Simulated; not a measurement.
# C2H4CuI: results and run times by method

C2H4CuI has 8 atoms, and is taken here as neutral and with spin multiplicity 3, which need not be its ground state. A run at the PBE0-D4/def2-TZVP level (181 basis functions) took 28 s, on 4 threads of an Arm Neoverse V1. Every run below took under a minute.

Neighbour distances: Cu–I 2.41 Å, Cu–C 2.04 Å, C–C 1.39 Å, C–H 1.10 Å. Single points, run with an electronic-structure code. Settings: def2-TZVP (181 functions); unrestricted; no search from other starts; core potential. Each run used 4 threads of an Arm Neoverse V1.

| Method | Energy (hartree) | Wall time | Notes |
| --- | --- | --- | --- |
| PBE-D4 | −2016.45782 | 11 s | started from an earlier run |
| r²SCAN-D4 | −2016.87421 | 26 s | started from an earlier run |
| PBE0-D4 | −2016.48073 | 28 s |  |

No ratio to PBE-D4 is drawn for r²SCAN-D4 or PBE0-D4, because of different settings or a start from an earlier run.

The PBE0-D4 run was launched with `dft run in.yaml --threads 4 --pin off --events-out ev --progress --plain --max-ram 3916MiB`.

Each time is the wall time of a single run on a host shared with other jobs, which makes it rough. The times of the program are those of a development build of December 2026. The results hold for the settings shown, and need not be converged.
